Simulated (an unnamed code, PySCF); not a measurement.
# The cost of calculations on C6H10

C6H10 (SMILES C=C=CCCC) has 16 atoms, and is taken here as neutral and with spin multiplicity 1.

Neighbour distances: C–C 1.29 to 1.53 Å, C–H 1.08 to 1.09 Å. Single points, computed with the unnamed code. Each run used 4 threads of an Arm Neoverse V1.

| Method | Basis | Energy (hartree) | Wall time | Notes |
| --- | --- | --- | --- | --- |
| r²SCAN-D4 | def2-SVP (134 functions) | −234.27402 | 1.7 s | no search from other starts |
| HF | STO-3G (40 functions) | −230.16525 | 0.12 s |  |

No cost ratio is given, since the runs differ in settings.

Another geometry was used too. Neighbour distances: C–C 1.31 to 1.53 Å, C–H 1.10 to 1.11 Å. TDDFT calculation with polarisability, computed with PySCF 2.14.0 (with in-house routines). Settings: def2-SVPD (200 functions); density fitting; continuum solvent, water; CAM-B3LYP (6 singlets). Result: lowest singlet excitation 5.75 eV, HOMO–LUMO gap 9.82 eV.

The r²SCAN-D4/def2-SVP run was launched with `dft run input.yaml --threads 4 --pin off --max-ram 8700MiB --events-out events.jsonl --progress --plain --runs-dir runs`.

Times are wall-clock times, each measured once on a host shared with other jobs, which makes it rough. The unnamed code was a development build of December 2026, and later builds may differ in speed. Unless noted, its times include a search for a lower state from other starts. Results belong to these settings; their convergence is not shown here.
